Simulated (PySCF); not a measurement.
# C4H8S2Se at 2 levels of theory: results, times and hardware

C4H8S2Se (SMILES C=C(SSC)[Se]C) has 15 atoms, and is taken here as neutral and with spin multiplicity 1. An NMR calculation at the BHandHLYP/pcSseg-1 level (197 basis functions) needed 52 s in PySCF, on 1 thread of an Arm Neoverse N1. Every run below took under five minutes.

Neighbour distances include: C–Se 1.92 to 1.95 Å, S–S 2.03 Å, C–S 1.78 to 1.82 Å, C–C 1.32 Å. NMR calculations, run with PySCF 2.14.0 (with in-house routines). Settings: pcSseg-1 (197 functions); density fitting. Each run used 1 thread of an Arm Neoverse N1.

| Method | Mean C shielding (ppm) | Mean H shielding (ppm) | HOMO–LUMO gap (eV) | Wall time |
| --- | --- | --- | --- | --- |
| revPBE | 109.5 | 28.63 | 3.43 | 66 s |
| BHandHLYP | 109.7 | 28.76 | 7.47 | 52 s |

On like hardware and at like settings, BHandHLYP took about 0.79 times as long as revPBE. A ratio under one can come from fewer iterations or a quieter host.

Each time is the wall time of a single run on a shared host, where other jobs can slow it. The results hold for the settings shown, and need not be converged.
